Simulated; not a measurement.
# How long does r²SCAN take for NaBH4?

The system is a crystal of composition NaBH4. A relaxation of cell and atoms at the r²SCAN+rVV10 level (6 atoms, 8×8×8 k mesh) took 54 s, on 2 threads of an Arm Neoverse V2. Every run below took under a minute.

Starting cell: 6 atoms, space group R-3m, edges of 5.331 Å, angles of 34°, 7.04 Å³ per atom. Relaxation of cell and atoms, computed with an electronic-structure code. Further output: fields on a grid. Settings: plane waves to 500 eV with PAW; an 8×8×8 k mesh; no spin polarisation. r²SCAN+rVV10 took 54 s on 2 threads of an Arm Neoverse V2. Result: relaxed volume 6.90 Å³/atom, no gap.

Starting cell: 6 atoms, space group R-3m, edges of 5.722 Å, angles of 34.3°, 8.84 Å³ per atom. Relaxation of cell and atoms, computed with an electronic-structure code. Settings: plane waves to 420 eV with PAW; an 8×8×8 k mesh; no spin polarisation. PBEsol took 12 s on 2 threads of an Arm Neoverse V2. Result: relaxed volume 7.04 Å³/atom, no gap.

The r²SCAN+rVV10 run was launched with `dft run input.yaml --threads 2 --pin off --max-ram 2211MiB --backend cpu --events-out ev --progress --plain --runs-dir out`.

Times are wall-clock times, each measured once on a host shared with other jobs, which makes it rough. The times of the program are those of a development build of December 2026. The results hold for the settings shown, and need not be converged.
